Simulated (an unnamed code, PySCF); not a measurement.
C4H9P at 4 levels of theory: results, times and hardware

C4H9P (SMILES C=CCPC) has 14 atoms, and is taken here as neutral and with spin multiplicity 1. A TDDFT calculation at the PBE0/def2-SVPD level (176 basis functions) took 29 s in PySCF, on 1 thread of an Arm Neoverse V1.

Neighbour distances: C–P 1.85 to 1.88 Å, C–C 1.32 to 1.48 Å, P–H 1.40 Å, C–H 1.08 to 1.09 Å. TDDFT calculations with polarisability, run with PySCF 2.14.0 (with in-house routines). Settings: density fitting. Hardware for each run: 1 thread of an Arm Neoverse V1.

Method  Basis                        Lowest singlet excitation (eV)  HOMO–LUMO gap (eV)  Wall time  Notes
KT2     aug-cc-pVDZ (200 functions)  5.11                            4.78                33 s       3 singlets and 2 triplets; also fields on a grid
revPBE  def2-SVPD (176 functions)    5.21                            4.79                21 s       3 singlets and 2 triplets; Tamm–Dancoff
PBE0    def2-SVPD (176 functions)    5.93                            6.81                29 s       6 singlets and 2 triplets; also fields on a grid

No ratio to KT2/aug-cc-pVDZ is drawn for PBE0/def2-SVPD, since the runs differ in settings.

Another geometry was used too. Neighbour distances: C–P 1.85 to 1.88 Å, C–C 1.32 to 1.49 Å, P–H 1.40 Å, C–H 1.08 to 1.09 Å. Single point, run with the unnamed code. Settings: def2-SVP (119 functions); no search from other starts; r²SCAN-D4 on 2 threads of an Intel Xeon at 2.7 GHz. Result: energy −498.81413 hartree.

The r²SCAN-D4/def2-SVP run was launched with:
    dft run input.yaml --threads 2 --pin off --max-ram 4350MiB --events-out events.jsonl --progress --plain --runs-dir runs

Times are wall-clock times, each measured once on a host shared with other jobs, which makes it rough. The results hold for the settings shown, and need not be converged.
